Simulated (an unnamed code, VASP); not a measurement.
# Timings for SrTlBr3: PBE, HSE06 and more

The system is a crystal of composition SrTlBr3. A run at the HSE06 level (5 atoms, 2×2×2 k mesh) took 7.9 s in the unnamed code, on 4 threads of an Arm Neoverse V2.

Cell: 5 atoms, space group Pm-3m, edges of 5.903 Å, angles of 90°, 41.15 Å³ per atom. Single points with forces and stress, run with the unnamed code. Settings: no spin polarisation.
- PBE (plane waves to 420 eV with PAW; 4×4×4 mesh; also bands on a path): 2.7 s on 2 threads of an Arm Neoverse V2; gap 3.16 eV, pressure 0.6 GPa
- r²SCAN (plane waves to 500 eV with PAW; 4×4×4 mesh): 5.1 s on 2 threads of an Arm Neoverse V2; gap 3.62 eV, pressure 0.0 GPa
- HSE06 (plane waves to 420 eV with PAW; 2×2×2 mesh): 7.9 s on 4 threads of an Arm Neoverse V2; gap 4.22 eV, pressure 0.6 GPa

No ratio to PBE is drawn for r²SCAN or HSE06, since the runs differ in hardware or settings.

Starting cell: 5 atoms, space group Pm-3m, edges of 5.835 Å, angles of 90°, 39.74 Å³ per atom. Relaxation of cell and atoms, computed with VASP 6.6.1. Settings: plane waves to 550 eV with PAW (Br, Sr_sv, Tl_d); a 4×4×4 k mesh; no spin polarisation; r²SCAN+rVV10. Result: relaxed volume 40.29 Å³/atom, gap 3.57 eV.

r²SCAN+rVV10 includes a first relaxation with PBE.

The HSE06 run was launched with `dft run input.yaml --threads 4 --pin off --max-ram 4608MiB --backend cpu --events-out ev --progress --plain --runs-dir out`.

Times are wall-clock times, each measured once on a host shared with other jobs, which makes it rough. The unnamed code was a development build of December 2026, and later builds may differ in speed. Gaps are read on the k mesh, which can miss the band edges. Results belong to these settings; their convergence is not shown here.
